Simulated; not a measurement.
# Timings for CrN2H4O2: HF and r²SCAN

CrN2H4O2 has 9 atoms, and is taken here as neutral and with spin multiplicity 3, which need not be its ground state. A run at the r²SCAN-D4/def2-SVP level (107 basis functions) took 5.1 s, on 2 threads of an Intel Xeon Platinum 8259CL (Cascade Lake).

Neighbour distances: Cr–O 1.56 Å, Cr–N 1.64 to 1.80 Å, O–H 0.96 to 0.97 Å, N–H 1.02 Å. No bond of normal length joins CrN2H2O and H2O, which come within 2.72 Å. Single points, computed with an electronic-structure code. Settings: unrestricted. Each run used 2 threads of an Intel Xeon Platinum 8259CL (Cascade Lake).
- r²SCAN-D4 (def2-SVP, 107 functions; no search from other starts): 5.1 s; energy −1306.29135 hartree
- HF (STO-3G, 42 functions): 9.0 s; energy −1289.83093 hartree

No ratio is drawn from the two times, since the runs differ in settings. ⟨S²⟩ of the unrestricted determinant reaches 3.26, against 2.00 for a pure spin state.

The r²SCAN-D4/def2-SVP run was launched with `dft run input.yaml --threads 2 --pin off --max-ram 5220MiB --events-out events.jsonl --progress --plain --runs-dir runs`.

Each time is the wall time of a single run on a host shared with other jobs, which makes it rough. The program was a development build of December 2026, and later builds may differ in speed. Unless noted, its times include a search for a lower state from other starts. Results belong to these settings; their convergence is not shown here.
